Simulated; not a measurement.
# What r²SCAN and r²SCAN0 cost for CH5GeNO

CH5GeNO has 9 atoms, and is taken here with a charge of +1 and with spin multiplicity 2. A run at the r²SCAN0-D4/cc-pVTZ-DK level (203 basis functions) needed 14 s, on 4 threads of an Arm Neoverse V1. Every run below took under a minute.

Neighbour distances include: Ge–C 2.00 Å, C–O 1.21 Å, C–N 1.35 Å, Ge–H 1.53 to 1.54 Å. Single points, run with an electronic-structure code. Settings: unrestricted. Each one ran with 4 threads of an Arm Neoverse V1.
- r²SCAN-D4 (def2-SVPD, 141 functions; also forces): 12 s; energy −2247.28618 hartree
- LC-ωPBE (def2-TZVP, 171 functions; also forces): 5.0 s; energy −2247.44193 hartree
- r²SCAN0-D4 (cc-pVTZ-DK, 203 functions): 14 s; energy −2269.56108 hartree

No ratio to r²SCAN-D4/def2-SVPD is drawn for LC-ωPBE/def2-TZVP or r²SCAN0-D4/cc-pVTZ-DK, since the runs differ in settings.

The r²SCAN0-D4/cc-pVTZ-DK run was launched with `dft run in.yaml --threads 4 --pin off --events-out ev --progress --plain --max-ram 10444MiB`.

Each time is the wall time of a single run on a shared host, where other jobs can slow it. The program was a development build of December 2026, and later builds may differ in speed. Unless noted, its times include a search for a lower state from other starts. Results belong to these settings; their convergence is not shown here.
